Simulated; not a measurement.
# Timings for C2H5N: PBE, CCSD(T) and more

C2H5N has 8 atoms, and is taken here as neutral and with spin multiplicity 1. A run at the CCSD(T)/def2-TZVPP level (163 basis functions) finished in 1.7 min, on 4 threads of an Arm Neoverse N1. Every run below took under five minutes.

Neighbour distances: C–N 1.23 Å, C–C 1.46 Å, N–H 0.97 Å, C–H 1.16 to 1.27 Å. No bond of normal length joins C2H4N and H, which come within 1.35 Å. The geometry need not be a minimum. Single points with forces, run with an electronic-structure code. Settings: def2-TZVPP (163 functions). Each one ran with 4 threads of an Arm Neoverse N1.

| Method | Energy (hartree) | Correlation energy (hartree) | HOMO–LUMO gap (eV) | Dipole (D) | Wall time | Notes |
| --- | --- | --- | --- | --- | --- | --- |
| LDA | −132.68979 | – | – | 2.67 | 1.0 s |  |
| PBE-D4 | −133.71804 | – | – | 2.52 | 1.5 s |  |
| r²SCAN-D4 | −133.80162 | – | – | 2.59 | 2.8 s |  |
| BHLYP-D4 | −133.79256 | – | – | 2.69 | 2.0 s |  |
| PBE0-D4 | −133.72191 | – | 6.38 | 2.61 | 2.0 s |  |
| ωB97M-V | −133.81478 | – | – | 2.61 | 6.0 s |  |
| CCSD(T) | −133.59973 | −0.61117 | – | – | 1.7 min | 3 frozen orbitals |

At the same numerical settings on the same kind of machine, r²SCAN-D4 took about 1.9 times as long as PBE-D4, ωB97M-V about 4.1 times and CCSD(T) about 70 times.

The CCSD(T) run was launched with `dft run in.yaml --threads 4 --pin off --events-out ev --progress --plain --max-ram 5222MiB`.

Each time is the wall time of a single run on a host shared with other jobs, which makes it rough. The times of the program are those of a development build of December 2026. Unless noted, its times include a search for a lower state from other starts. The results hold for the settings shown, and need not be converged.
